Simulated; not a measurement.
What r²SCAN and CCSD(T) cost for GaSi2H5

GaSi2H5 (SMILES [SiH2-][Ga+][SiH3]) has 8 atoms, and is taken here as neutral and with spin multiplicity 1. A run at the CCSD(T)/def2-TZVP level (152 basis functions) finished in 89 s, on 1 thread of an AMD EPYC (Zen 3).

Neighbour distances: Ga–Si 2.35 to 2.49 Å, Si–H 1.49 to 1.52 Å. Single points, computed with an electronic-structure code. Hardware for each run: 1 thread of an AMD EPYC (Zen 3).

Method   Basis                       Energy (hartree)  Correlation energy (hartree)  HOMO–LUMO gap (eV)  Dipole (D)  Wall time  Notes
PBE0     def2-TZVPD (185 functions)  −2506.30445       –                             3.36                2.53        25 s       also forces
CCSD(T)  def2-TZVP (152 functions)   −2504.49726       −0.52035                      –                   –           89 s       19 frozen orbitals

No cost ratio is given, since the runs differ in settings.

Another geometry was used too. Neighbour distances: Ga–Si 2.42 to 2.56 Å, Si–H 1.48 to 1.54 Å. Single point, run with an electronic-structure code. Settings: def2-SVP (93 functions); no search from other starts. r²SCAN-D4 took 6.0 s on 1 thread of an AMD EPYC (Zen 3). Result: energy −2506.28175 hartree, HOMO–LUMO gap 2.43 eV.

The CCSD(T)/def2-TZVP run was launched with:
    dft run input.yaml --threads 1 --pin off --max-ram 2610MiB --events-out events.jsonl --progress --plain --runs-dir runs

Times are wall-clock times, each measured once on a host shared with other jobs, which makes it rough. The times of the program are those of a development build of December 2026. Unless noted, its times include a search for a lower state from other starts. The results hold for the settings shown, and need not be converged.
